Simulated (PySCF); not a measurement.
C6H6F5 at 2 levels of theory: results, times and hardware

C6H6F5 (SMILES C[CH+]C=CC(F)(F)C(F)(F)F) has 17 atoms, and is taken here with a charge of +1 and with spin multiplicity 1. An NMR calculation at the PBE0/pcSseg-1 level (217 basis functions) needed 33 s in PySCF, on 2 threads of an Intel Xeon Platinum 8488C (Sapphire Rapids).

Neighbour distances: C–F 1.30 to 1.34 Å, C–C 1.37 to 1.56 Å, C–H 1.09 to 1.11 Å. NMR calculations, run with PySCF 2.14.0 (with in-house routines). Settings: density fitting. Each run used 2 threads of an Intel Xeon Platinum 8488C (Sapphire Rapids).

Method  Basis                     Mean C shielding (ppm)  Mean H shielding (ppm)  HOMO–LUMO gap (eV)  Wall time  Notes
KT3     pcSseg-2 (480 functions)  35.9                    24.64                   2.72                2.0 min
PBE0    pcSseg-1 (217 functions)  32.8                    24.32                   4.98                33 s       also field gradients, a triplet excitation and fields on a grid

No ratio is drawn from the two times, since the runs differ in settings.

Times are wall-clock times, each measured once on a host shared with other jobs, which makes it rough. The results hold for the settings shown, and need not be converged.
